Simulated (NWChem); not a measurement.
Timings for CH8BSi: r²SCAN, B3LYP and more

CH8BSi (SMILES [BH3-][SiH2]C) has 11 atoms, and is taken here with a charge of −1 and with spin multiplicity 1. A run at the B3LYP/6-31G* level (62 basis functions) finished in 17 s in NWChem, on 1 thread of an AMD EPYC 9R45 (Zen 5). Every run below took under a minute.

Neighbour distances include: Si–C 1.93 Å, B–Si 1.97 Å, Si–H 1.51 Å, C–H 1.09 Å. Single points with forces, run with NWChem 7.3.0. Each one ran with 1 thread of an AMD EPYC 9R45 (Zen 5).

Method  Basis                  Energy (hartree)  HOMO–LUMO gap (eV)  Wall time
r²SCAN  6-31G* (62 functions)  −357.17770        6.78                26 s
HF      3-21G (47 functions)   −354.22392        14.65               1.7 s
B3LYP   6-31G* (62 functions)  −357.28853        7.67                17 s

At the same numerical settings on the same kind of machine, B3LYP/6-31G* took about 0.64 times as long as r²SCAN/6-31G*. A ratio under one can come from fewer iterations or a quieter host.

The B3LYP/6-31G* run was launched with:
    nwchem run.nw > run.out

Times are wall-clock times, each measured once on a host shared with other jobs, which makes it rough. The results hold for the settings shown, and need not be converged.
